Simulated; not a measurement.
# Timings for V3Fe: PBE and r²SCAN

The system is a crystal of composition V3Fe. A relaxation of cell and atoms at the r²SCAN level (4 atoms, 6×6×6 k mesh) needed 73 s, on 1 thread of an Arm Neoverse V1. Every run below took under five minutes.

Starting cell: 4 atoms, space group Fm-3m, edges of 4.100 Å, angles of 60°, 12.18 Å³ per atom. Relaxations of cell and atoms, run with an electronic-structure code. Each run used 1 thread of an Arm Neoverse V1.

| Method | Basis | k mesh | Relaxed volume (Å³/atom) | Gap (eV) | Net moment (μB) | Wall time | Notes |
| --- | --- | --- | --- | --- | --- | --- | --- |
| PBE | PAW, 420 eV | 14×14×14 | 12.39 | none | – | 38 s | no spin polarisation |
| r²SCAN | PAW, 500 eV | 6×6×6 | 12.52 | none | 0.64 | 73 s | spin-polarised; also populations |

No cost ratio is given, since the runs differ in settings.

The r²SCAN run was launched with `dft run input.yaml --threads 1 --pin off --max-ram 3072MiB --backend cpu --events-out ev --progress --plain --runs-dir out`.

Times are wall-clock times, each measured once on a shared host, where other jobs can slow it. The program was a development build of December 2026, and later builds may differ in speed. Some runs may not have reached the lowest state. The results hold for the settings shown, and need not be converged.
